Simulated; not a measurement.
How long does r²SCAN take for Ta2Si?

The system is a crystal of composition Ta2Si. A run at the r²SCAN level (6 atoms, 8×8×6 k mesh) needed 46 s, on 1 thread of an Intel Xeon at 2.5 GHz (Skylake/Cascade Lake).

Starting cell: 6 atoms, space group P4/nmm, edges of 3.930, 3.930 and 6.020 Å, angles of 90°, 15.50 Å³ per atom. Relaxation of cell and atoms, run with an electronic-structure code. Settings: plane waves to 420 eV with PAW; a 4×4×3 k mesh; no spin polarisation. PBE took 40 s on 1 thread of an Intel Xeon at 2.5 GHz (Skylake/Cascade Lake). Result: relaxed volume 16.67 Å³/atom, no gap.

Another cell: 6 atoms, space group P4/nmm, edges of 3.746, 3.746 and 7.135 Å, angles of 90°, 16.69 Å³ per atom. Single point with forces and stress, computed with an electronic-structure code. Settings: plane waves to 500 eV with PAW; an 8×8×6 k mesh; no spin polarisation. r²SCAN took 46 s on 1 thread of an Intel Xeon at 2.5 GHz (Skylake/Cascade Lake). Result: no gap, pressure −3.1 GPa, largest force 0.046 eV/Å.

The r²SCAN run was launched with:
    dft run input.yaml --threads 1 --pin off --max-ram 2560MiB --backend cpu --events-out ev --progress --plain --runs-dir out

Each time is the wall time of a single run on a shared host, where other jobs can slow it. The times of the program are those of a development build of December 2026. Results belong to these settings; their convergence is not shown here.
